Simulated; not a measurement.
# C20H13F6NO4S4: results and run times by method

C20H13F6NO4S4 (SMILES O=S(=O)([N-]S(=O)(=O)C(F)(F)F)C(F)(F)F.c1ccc([S+]2c3ccccc3Sc3ccccc32)cc1) has 48 atoms, and is taken here as neutral and with spin multiplicity 3, which need not be its ground state. A run at the PBE0-D4/def2-SVP level (571 basis functions) finished in 29 s, on one NVIDIA H100 GPU and 2 threads of an AMD EPYC 7R13 (Zen 3). Every run below took under a minute.

Neighbour distances include: S–O 1.47 to 1.49 Å, N–S 1.64 to 1.65 Å, C–S 1.78 to 1.92 Å, C–F 1.33 to 1.35 Å. No bond of normal length joins C2F6NO4S2 and C18H13S2, which come within 2.25 Å. Single points, run with an electronic-structure code. Settings: def2-SVP (571 functions); unrestricted; no search from other starts; density fitting. Each run used one NVIDIA H100 GPU and 2 threads of an AMD EPYC 7R13 (Zen 3).

| Method | Energy (hartree) | Wall time | Notes |
| --- | --- | --- | --- |
| PBE-D4 | −3312.89242 | 20 s | started from an earlier run |
| PBE0-D4 | −3313.00932 | 29 s |  |

No ratio is drawn from the two times, since the runs differ in settings.

The PBE0-D4 run was launched with `dft run in.yaml --threads 2 --pin off --events-out ev --progress --plain --max-ram 32768MiB --backend cuda --devices 0, --max-vram 18GiB`.

Each time is the wall time of a single run on a host shared with other jobs, which makes it rough. Other jobs may have used the GPU too. The times of the program are those of a development build of December 2026. Results belong to these settings; their convergence is not shown here.
